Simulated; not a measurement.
# The cost of calculations on MnN

The system is a periodic cell of composition MnN. A run at the r²SCAN level (4 atoms, 12×12×6 k mesh) finished in 47 s, on 2 threads of an Arm Neoverse V2. Every run below took under five minutes.

Cell: 4 atoms, edges of 3.033, 5.273 and 6.083 Å, angles of 29.9°, 60.1° and 54.9°, 9.92 Å³ per atom. Single points with forces, stress, populations and fields on a grid, computed with an electronic-structure code. Settings: a 12×12×6 k mesh; spin-polarised. Each one ran with 2 threads of an Arm Neoverse V2.
- PBE (plane waves to 420 eV with PAW; started from an earlier run; also bands on a path, DOS and Bader charges): 71 s; no gap, pressure −0.1 GPa
- r²SCAN (plane waves to 500 eV with PAW): 47 s; no gap, pressure 12.2 GPa

No cost ratio is given, since the runs differ in settings.

The r²SCAN run was launched with `dft run input.yaml --threads 2 --pin off --max-ram 2662MiB --backend cpu --events-out ev --progress --plain --runs-dir out`.

Times are wall-clock times, each measured once on a host shared with other jobs, which makes it rough. The times of the program are those of a development build of December 2026. With spin, its times can include a search for a lower state. Results belong to these settings; their convergence is not shown here.
